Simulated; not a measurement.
# C2H7NOSn at 2 levels of theory: results, times and hardware

C2H7NOSn (SMILES CC[NH][Sn][OH]) has 12 atoms, and is taken here as neutral and with spin multiplicity 3, which need not be its ground state. A run at the PBE0/def2-SVPD level (171 basis functions) took 19 s, on 2 threads of an Intel Xeon Platinum 8375C (Ice Lake). Every run below took under a minute.

Neighbour distances include: Sn–O 2.00 Å, Sn–N 2.05 Å, C–N 1.44 Å, C–C 1.52 Å. Single point, run with an electronic-structure code. Settings: def2-SVPD (171 functions); unrestricted; core potential. PBE0 took 19 s on 2 threads of an Intel Xeon Platinum 8375C (Ice Lake). Result: energy −424.23432 hartree.

Another geometry was used too. Neighbour distances include: Sn–O 2.03 Å, Sn–N 2.07 Å, C–N 1.45 Å, C–C 1.53 Å. Single point, computed with an electronic-structure code. Settings: def2-SVP (117 functions); unrestricted; no search from other starts; core potential. r²SCAN-D4 took 3.6 s on 2 threads of an Intel Xeon Platinum 8375C (Ice Lake). Result: energy −424.41245 hartree.

The PBE0/def2-SVPD run was launched with `dft run input.yaml --threads 2 --pin off --max-ram 5220MiB --events-out events.jsonl --progress --plain --runs-dir runs`.

Times are wall-clock times, each measured once on a shared host, where other jobs can slow it. The program was a development build of December 2026, and later builds may differ in speed. Unless noted, its times include a search for a lower state from other starts. Results belong to these settings; their convergence is not shown here.
